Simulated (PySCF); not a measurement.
# What OLYP and PBE0 cost for CH11GeNSi2

CH11GeNSi2 (SMILES [SiH3][CH2][GeH2][NH][SiH3]) has 16 atoms, and is taken here as neutral and with spin multiplicity 1. An NMR calculation at the PBE0/pcSseg-1 level (178 basis functions) finished in 30 s in PySCF, on 1 thread of an Arm Neoverse V2. Every run below took under five minutes.

Neighbour distances include: Ge–N 1.82 Å, Ge–C 1.96 Å, Si–N 1.73 Å, Si–C 1.90 Å. NMR calculations, computed with PySCF 2.14.0 (with in-house routines). Settings: density fitting. Each run used 1 thread of an Arm Neoverse V2.

| Method | Basis | Mean C shielding (ppm) | Mean H shielding (ppm) | HOMO–LUMO gap (eV) | Wall time | Notes |
| --- | --- | --- | --- | --- | --- | --- |
| OLYP | ANO-RCC-VDZP (146 functions) | 194.2 | 28.50 | 5.01 | 79 s |  |
| PBE0 | pcSseg-1 (178 functions) | 197.6 | 28.44 | 7.44 | 30 s | also field gradients and fields on a grid |
| ωB97X-D | 6-311G** (198 functions) | 200.6 | 28.79 | 10.91 | 32 s |  |

No ratio to OLYP/ANO-RCC-VDZP is drawn for PBE0/pcSseg-1 or ωB97X-D/6-311G**, since the runs differ in settings.

Each time is the wall time of a single run on a host shared with other jobs, which makes it rough. Results belong to these settings; their convergence is not shown here.
